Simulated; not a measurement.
# How long does CCSD(T) take for ZnSiH3O2?

ZnSiH3O2 has 7 atoms, and is taken here as neutral and with spin multiplicity 2. A run at the CCSD(T)/def2-SVP level (92 basis functions) finished in 19 s, on 2 threads of an Intel Xeon 6975P-C (Granite Rapids). Every run below took under a minute.

Neighbour distances include: Zn–Si 2.79 Å, Zn–O 1.87 to 2.33 Å, Si–O 1.65 to 1.75 Å, Zn–H 1.53 Å. Single points, computed with an electronic-structure code. Settings: unrestricted. Each run used 2 threads of an Intel Xeon 6975P-C (Granite Rapids).

| Method | Basis | Energy (hartree) | Correlation energy (hartree) | Wall time | Notes |
| --- | --- | --- | --- | --- | --- |
| MP2 | def2-TZVPP (210 functions) | −2219.77466 | −1.42239 | 5.4 s | 12 frozen orbitals |
| CCSD(T) | def2-SVP (92 functions) | −2218.65047 | −0.84620 | 19 s | 12 frozen orbitals |

No cost ratio is given, since the runs differ in settings.

Another geometry was used too. Neighbour distances include: Zn–Si 2.67 Å, Zn–O 1.85 to 2.16 Å, Si–O 1.57 to 1.72 Å, Zn–H 1.46 Å. Single point, run with an electronic-structure code. Settings: def2-SVP (92 functions); unrestricted; no search from other starts. r²SCAN-D4 took 2.5 s on 2 threads of an Intel Xeon 6975P-C (Granite Rapids). Result: energy −2220.60359 hartree.

The CCSD(T)/def2-SVP run was launched with `dft run input.yaml --threads 2 --pin off --max-ram 4350MiB --events-out events.jsonl --progress --plain --runs-dir runs`.

Times are wall-clock times, each measured once on a shared host, where other jobs can slow it. The program was a development build of December 2026, and later builds may differ in speed. Unless noted, its times include a search for a lower state from other starts. The results hold for the settings shown, and need not be converged.
